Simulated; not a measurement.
LiGdSe2 at 4 levels of theory: results, times and hardware

The system is a crystal of composition LiGdSe2. A run at the PBE0 level (4 atoms, 4×4×4 k mesh) took 42 s, on 4 threads of an Intel Xeon 6975P-C (Granite Rapids), building on an earlier run.

Starting cell: 4 atoms, space group P4/mmm, edges of 4.115, 4.115 and 5.637 Å, angles of 90°, 23.86 Å³ per atom. Relaxations at fixed volume, run with an electronic-structure code. Further output: populations. Settings: a 6×6×4 k mesh; spin-polarised; started from an earlier run. Hardware for each run: 4 threads of an Arm Neoverse V2.

Method          Basis        Gap (eV)  Net moment (μB)  Wall time  Notes
revPBE+U        PAW, 420 eV  none      7.00             10 s       U = 6 eV on Gd
r²SCAN+rVV10+U  PAW, 500 eV  0.15      7.00             41 s       U = 4 eV on Gd

No ratio is drawn from the two times, since the runs differ in settings.

The cell is the same as at the start above. Single points with forces, stress, populations and fields on a grid, computed with an electronic-structure code. Settings: plane waves to 420 eV with PAW; a 4×4×4 k mesh; spin-polarised. Each run used 4 threads of an Intel Xeon 6975P-C (Granite Rapids).

Method  Gap (eV)  Pressure (GPa)  Net moment (μB)  Wall time  Notes
PBE     0.08      0.2             7.00             2.1 s
PBE0    1.25      −0.4            7.00             42 s       started from an earlier run; also DOS

No cost ratio is given, since the runs differ in settings. From PBE to PBE0 the gap goes from 0.08 to 1.25 eV.

The PBE0 run was launched with:
    dft run input.yaml --threads 4 --pin off --max-ram 6144MiB --backend cpu --events-out ev --progress --plain --runs-dir out

Each time is the wall time of a single run on a host shared with other jobs, which makes it rough. The times of the program are those of a development build of December 2026. With spin, its times can include a search for a lower state. Gaps are read on the k mesh, which can miss the band edges. Results belong to these settings; their convergence is not shown here.
